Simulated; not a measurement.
# NiN2H8: results and run times by method

NiN2H8 has 11 atoms, and is taken here with a charge of +1 and with spin multiplicity 2. A run at the CCSD(T)/def2-TZVP level (155 basis functions) took 2.2 min, on 2 threads of an Intel Xeon 6975P-C (Granite Rapids), building on an earlier run. Every run below took under five minutes.

Neighbour distances: Ni–N 1.92 Å, Ni–H 1.56 Å, N–H 1.02 Å. Single points, run with an electronic-structure code. Settings: def2-TZVP (155 functions); unrestricted; no search from other starts; started from an earlier run. Each run used 2 threads of an Intel Xeon 6975P-C (Granite Rapids).

| Method | Energy (hartree) | Correlation energy (hartree) | Wall time | Notes |
| --- | --- | --- | --- | --- |
| PBE-D4 | −1622.08180 | – | 3.8 s |  |
| revPBE-D4 | −1622.34406 | – | 4.4 s |  |
| r²SCAN-D4 | −1622.38438 | – | 11 s |  |
| HSE06-D4 | −1622.06520 | – | 9.5 s |  |
| PBE0-D4 | −1622.07641 | – | 9.5 s |  |
| ωB97M-V | −1622.28522 | – | 32 s |  |
| CCSD(T) | −1621.27741 | −1.10408 | 2.2 min | 7 frozen orbitals |

No ratio to PBE-D4 is drawn for the higher levels, because of different settings or a start from an earlier run. ⟨S²⟩ of the unrestricted determinant reaches 1.23, against 0.75 for a pure spin state. The T1 diagnostic reaches 0.049, so coupled cluster is less dependable here than usual.

The CCSD(T) run was launched with `dft run in.yaml --threads 2 --pin off --events-out ev --progress --plain --max-ram 4352MiB`.

Times are wall-clock times, each measured once on a shared host, where other jobs can slow it. The times of the program are those of a development build of December 2026. Results belong to these settings; their convergence is not shown here.
